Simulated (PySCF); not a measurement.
# C4H11ClSi2 at 2 levels of theory: results, times and hardware

C4H11ClSi2 (SMILES ClC[SiH]1CCC[SiH2]1) has 18 atoms, and is taken here as neutral and with spin multiplicity 1. An NMR calculation at the PBE0/pcSseg-1 level (195 basis functions) finished in 29 s in PySCF, on 1 thread of an Arm Neoverse V2. Every run below took under a minute.

Neighbour distances include: Si–Si 2.34 Å, C–Cl 1.80 Å, Si–C 1.90 to 1.91 Å, C–C 1.54 Å. NMR calculations, computed with PySCF 2.14.0 (with in-house routines). Settings: pcSseg-1 (195 functions); density fitting. Each one ran with 1 thread of an Arm Neoverse V2.

| Method | Mean C shielding (ppm) | Mean H shielding (ppm) | HOMO–LUMO gap (eV) | Wall time | Notes |
| --- | --- | --- | --- | --- | --- |
| KT3 | 159.8 | 28.99 | 5.50 | 38 s |  |
| PBE0 | 163.7 | 28.97 | 7.44 | 29 s | also field gradients |

No cost ratio is given, since the runs differ in settings.

Each time is the wall time of a single run on a host shared with other jobs, which makes it rough. Results belong to these settings; their convergence is not shown here.
